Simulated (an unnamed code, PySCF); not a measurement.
# What r²SCAN and CCSD(T) cost for C3H8GeN2

C3H8GeN2 (SMILES C[N](C)[GeH2][C]#N) has 14 atoms, and is taken here as neutral and with spin multiplicity 1. A run at the CCSD(T)/def2-SVP level (142 basis functions) needed 32 s in the unnamed code, on 4 threads of an Arm Neoverse V1.

Neighbour distances include: Ge–N 1.84 Å, Ge–C 1.96 Å, C–N 1.17 to 1.45 Å, Ge–H 1.54 Å. Single points, computed with the unnamed code. Each run used 4 threads of an Arm Neoverse V1.

| Method | Basis | Energy (hartree) | Correlation energy (hartree) | Wall time | Notes |
| --- | --- | --- | --- | --- | --- |
| MP2 | def2-TZVPP (315 functions) | −2303.76077 | −1.16113 | 8.7 s | 14 frozen orbitals |
| CCSD(T) | def2-SVP (142 functions) | −2303.12582 | −1.04936 | 32 s | 14 frozen orbitals |

No cost ratio is given, since the runs differ in settings.

Another geometry was used too. Neighbour distances include: Ge–N 1.81 Å, Ge–C 1.94 Å, C–N 1.15 to 1.45 Å, Ge–H 1.50 Å. TDDFT calculation with polarisability and fields on a grid, computed with PySCF 2.14.0 (with in-house routines). Settings: def2-SVPD (202 functions); density fitting; PBE0 (6 singlets and 2 triplets). Result: lowest singlet excitation 5.05 eV, HOMO–LUMO gap 6.30 eV.

Another geometry was used too. Neighbour distances include: Ge–N 1.82 Å, Ge–C 1.92 Å, C–N 1.14 to 1.45 Å, Ge–H 1.50 to 1.52 Å. Single point, run with the unnamed code. Settings: def2-SVP (142 functions); no search from other starts. r²SCAN-D4 took 2.0 s on 4 threads of an Arm Neoverse V1. Result: energy −2305.03714 hartree.

The CCSD(T)/def2-SVP run was launched with `dft run input.yaml --threads 4 --pin off --max-ram 7830MiB --events-out events.jsonl --progress --plain --runs-dir runs`.

Each time is the wall time of a single run on a host shared with other jobs, which makes it rough. The unnamed code was a development build of December 2026, and later builds may differ in speed. Unless noted, its times include a search for a lower state from other starts. The results hold for the settings shown, and need not be converged.
